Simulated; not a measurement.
# What PBE and CCSD(T) cost for BH2OF3

BH2OF3 has 7 atoms, and is taken here as neutral and with spin multiplicity 1. A run at the CCSD(T)/def2-TZVPP level (183 basis functions) took 45 s, on 4 threads of an Arm Neoverse V2. Every run below took under a minute.

Neighbour distances: B–F 1.31 to 1.32 Å, B–O 1.36 Å, F–H 0.93 Å, O–H 0.96 Å. No bond of normal length joins BHOF2 and HF, which come within 1.77 Å. The geometry need not be a minimum. Single points, run with an electronic-structure code. Hardware for each run: 4 threads of an Arm Neoverse V2.

| Method | Basis | Energy (hartree) | Correlation energy (hartree) | HOMO–LUMO gap (eV) | Wall time | Notes |
| --- | --- | --- | --- | --- | --- | --- |
| BLYP-D4 | def2-TZVPP (183 functions) | −401.13927 | – | – | 0.85 s |  |
| PBE-D4 | def2-TZVPP (183 functions) | −400.77391 | – | – | 0.85 s |  |
| B97M-V | def2-TZVPP (183 functions) | −401.05382 | – | – | 3.1 s |  |
| r²SCAN-D4 | def2-TZVPP (183 functions) | −401.00198 | – | – | 1.7 s |  |
| HF | STO-3G (27 functions) | −393.61824 | – | – | 0.10 s |  |
| B3LYP-D4 | def2-TZVPP (183 functions) | −401.18976 | – | – | 1.1 s |  |
| PBE0-D4 | def2-TZVPP (183 functions) | −400.77888 | – | 10.61 | 1.1 s |  |
| ωB97M-V | def2-TZVPP (183 functions) | −401.07361 | – | – | 3.3 s |  |
| PBE-QIDH | def2-TZVPP (183 functions) | −400.73454 | – | – | 2.0 s | 5 frozen orbitals |
| MP2 | def2-QZVPP (345 functions) | −400.62624 | −1.20066 | – | 6.5 s | 5 frozen orbitals |
| RPA@PBE | def2-TZVPP (183 functions) | −400.99455 | −1.64335 | – | 2.0 s | 5 frozen orbitals |
| CCSD(T) | def2-TZVPP (183 functions) | −400.54499 | −1.13792 | – | 45 s | 5 frozen orbitals |

At the same numerical settings on the same kind of machine, PBE-QIDH/def2-TZVPP took about 0.64 times as long as B97M-V/def2-TZVPP, RPA@PBE/def2-TZVPP about 0.66 times and CCSD(T)/def2-TZVPP about 14 times. A ratio under one can come from fewer iterations or a quieter host. No ratio to B97M-V/def2-TZVPP is drawn for MP2/def2-QZVPP, since the runs differ in settings.

The CCSD(T)/def2-TZVPP run was launched with `dft run in.yaml --threads 4 --pin off --events-out ev --progress --plain --max-ram 9574MiB`.

Each time is the wall time of a single run on a host shared with other jobs, which makes it rough. The times of the program are those of a development build of December 2026. Unless noted, its times include a search for a lower state from other starts. Results belong to these settings; their convergence is not shown here.
